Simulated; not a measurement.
# Timings for C4H4BFN2: r²SCAN, CCSD(T) and more

C4H4BFN2 (SMILES Bc1ncncc1F) has 12 atoms, and is taken here as neutral and with spin multiplicity 1. A run at the CCSD(T)/def2-SVP level (132 basis functions) needed 32 s, on 2 threads of an Intel Xeon at 2.7 GHz. Every run below took under a minute.

Neighbour distances include: C–F 1.34 Å, C–N 1.33 to 1.37 Å, C–C 1.41 Å, B–C 1.56 Å. Single points, run with an electronic-structure code. Each one ran with 2 threads of an Intel Xeon at 2.7 GHz.
- MP2 (def2-TZVPP, 304 functions; 8 frozen orbitals): 16 s; energy −388.27620 hartree, correlation energy −1.34935 hartree
- CCSD(T) (def2-SVP, 132 functions; 8 frozen orbitals): 32 s; energy −387.64921 hartree, correlation energy −1.16947 hartree

No cost ratio is given, since the runs differ in settings.

Another geometry was used too. Neighbour distances include: C–F 1.34 Å, C–N 1.31 to 1.34 Å, C–C 1.39 to 1.40 Å, B–C 1.56 Å. Single point, run with an electronic-structure code. Settings: def2-SVP (132 functions); no search from other starts. r²SCAN-D4 took 3.9 s on 2 threads of an Intel Xeon at 2.7 GHz. Result: energy −388.48160 hartree, HOMO–LUMO gap 2.54 eV.

The CCSD(T)/def2-SVP run was launched with `dft run input.yaml --threads 2 --pin off --max-ram 5220MiB --events-out events.jsonl --progress --plain --runs-dir runs`.

Times are wall-clock times, each measured once on a host shared with other jobs, which makes it rough. The program was a development build of December 2026, and later builds may differ in speed. Unless noted, its times include a search for a lower state from other starts. The results hold for the settings shown, and need not be converged.
